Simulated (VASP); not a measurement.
# What PBE and HSE06 cost for RaS

The system is a crystal of composition RaS. A run at the HSE06 level (2 atoms, 4×4×4 k mesh) needed 4.9 min in VASP, with 1 MPI rank on an Intel Xeon Platinum 8488C (Sapphire Rapids). Every run below took under ten minutes.

Cell: 2 atoms, space group F-43m, edges of 5.120 Å, angles of 60°, 47.47 Å³ per atom. Single points, computed with VASP 6.6.1. Settings: no spin polarisation.

| Method | Basis | k mesh | Gap (eV) | Pressure (GPa) | Wall time | Hardware |
| --- | --- | --- | --- | --- | --- | --- |
| PBE | PAW (Ra_sv, S), 520 eV | 4×4×4 | 2.17 | 0.0 | 12 s | 1 MPI rank, AMD EPYC 9R45 (Zen 5) |
| r²SCAN | PAW (Ra_sv, S), 520 eV | 8×8×8 | 2.48 | 0.0 | 2.9 min | 1 MPI rank, Intel Xeon Platinum 8488C (Sapphire Rapids) |
| HSE06 | PAW (Ra_sv, S), 400 eV | 4×4×4 | 3.04 | −0.3 | 4.9 min | 1 MPI rank, Intel Xeon Platinum 8488C (Sapphire Rapids) |

No ratio to PBE is drawn for r²SCAN or HSE06, since the runs differ in hardware and settings. The times of r²SCAN and HSE06 include a first step with PBE, which took 42 s and 9.6 s.

Each step of the HSE06 run was launched with `mpirun -np 1 vasp_std > vasp.out`.

Each time is the wall time of a single run on a host shared with other jobs, which makes it rough. Gaps are read on the k mesh, which can miss the band edges. The results hold for the settings shown, and need not be converged.
